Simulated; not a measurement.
# Timings for Al2SiH5OF: HF and r²SCAN

Al2SiH5OF has 10 atoms, and is taken here as neutral and with spin multiplicity 1. A run at the r²SCAN-D4/def2-SVP level (107 basis functions) finished in 1.5 s, on 2 threads of an Intel Xeon Platinum 8488C (Sapphire Rapids).

Neighbour distances include: Al–Si 2.70 Å, Al–Al 2.55 Å, Al–F 1.67 Å, Si–O 1.54 Å. No bond of normal length joins Al2SiH3OF, H and H, which come within 0.81 Å. Single points, computed with an electronic-structure code. Hardware for each run: 2 threads of an Intel Xeon Platinum 8488C (Sapphire Rapids).
- r²SCAN-D4 (def2-SVP, 107 functions; no search from other starts): 1.5 s; energy −951.91990 hartree, HOMO–LUMO gap 2.77 eV
- HF (STO-3G, 42 functions): 0.18 s; energy −938.34321 hartree

No ratio is drawn from the two times, since the runs differ in settings.

The r²SCAN-D4/def2-SVP run was launched with `dft run input.yaml --threads 2 --pin off --max-ram 4350MiB --events-out events.jsonl --progress --plain --runs-dir runs`.

Times are wall-clock times, each measured once on a host shared with other jobs, which makes it rough. The program was a development build of December 2026, and later builds may differ in speed. Unless noted, its times include a search for a lower state from other starts. The results hold for the settings shown, and need not be converged.
